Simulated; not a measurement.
# MgLa2 at 2 levels of theory: results, times and hardware

The system is a crystal of composition MgLa2. A run at the r²SCAN level (6 atoms, 8×8×6 k mesh) needed 82 s, on 2 threads of an Arm Neoverse V2.

Cell: 6 atoms, space group C2/c, edges of 6.245, 6.245 and 6.726 Å, angles of 117.2°, 117.2° and 60.7°, 32.35 Å³ per atom. Single points with forces, stress, Bader charges and fields on a grid, run with an electronic-structure code. Settings: plane waves to 500 eV with PAW; an 8×8×6 k mesh; no spin polarisation. Each one ran with 2 threads of an Arm Neoverse V2.

| Method | Gap (eV) | Pressure (GPa) | Largest force (eV/Å) | Wall time |
| --- | --- | --- | --- | --- |
| PBE | none | 0.1 | 0.030 | 57 s |
| r²SCAN | none | 0.1 | 0.015 | 82 s |

No cost ratio is given, since the runs differ in settings.

The r²SCAN run was launched with `dft run input.yaml --threads 2 --pin off --max-ram 4096MiB --backend cpu --events-out ev --progress --plain --runs-dir out`.

Times are wall-clock times, each measured once on a host shared with other jobs, which makes it rough. The times of the program are those of a development build of December 2026. Results belong to these settings; their convergence is not shown here.
